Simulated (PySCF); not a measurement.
# How long does PBE0 take for C5H10OSi?

C5H10OSi (SMILES O=C[SiH2]C1CCC1) has 17 atoms, and is taken here as neutral and with spin multiplicity 1. An NMR calculation at the PBE0/pcSseg-1 level (176 basis functions) finished in 20 s in PySCF, on 1 thread of an Arm Neoverse V2. Every run below took under a minute.

Neighbour distances include: Si–C 1.90 to 1.92 Å, C–O 1.20 Å, C–C 1.53 to 1.54 Å, Si–H 1.46 to 1.47 Å. NMR calculations, computed with PySCF 2.14.0 (with in-house routines). Settings: density fitting. Each run used 1 thread of an Arm Neoverse V2.
- CAM-B3LYP (pcSseg-1, 176 functions): 24 s; mean C shielding 119.5 ppm, mean H shielding 28.26 ppm, HOMO–LUMO gap 8.07 eV
- LC-ωPBE (def2-SVPD, 227 functions; continuum solvent, dimethylsulfoxide): 31 s; mean C shielding 137.0 ppm, mean H shielding 28.35 ppm, HOMO–LUMO gap 10.59 eV
- PBE0 (pcSseg-1, 176 functions; also field gradients): 20 s; mean C shielding 121.6 ppm, mean H shielding 28.12 ppm, HOMO–LUMO gap 5.42 eV

No ratio to CAM-B3LYP/pcSseg-1 is drawn for LC-ωPBE/def2-SVPD or PBE0/pcSseg-1, since the runs differ in settings.

Each time is the wall time of a single run on a shared host, where other jobs can slow it. Results belong to these settings; their convergence is not shown here.
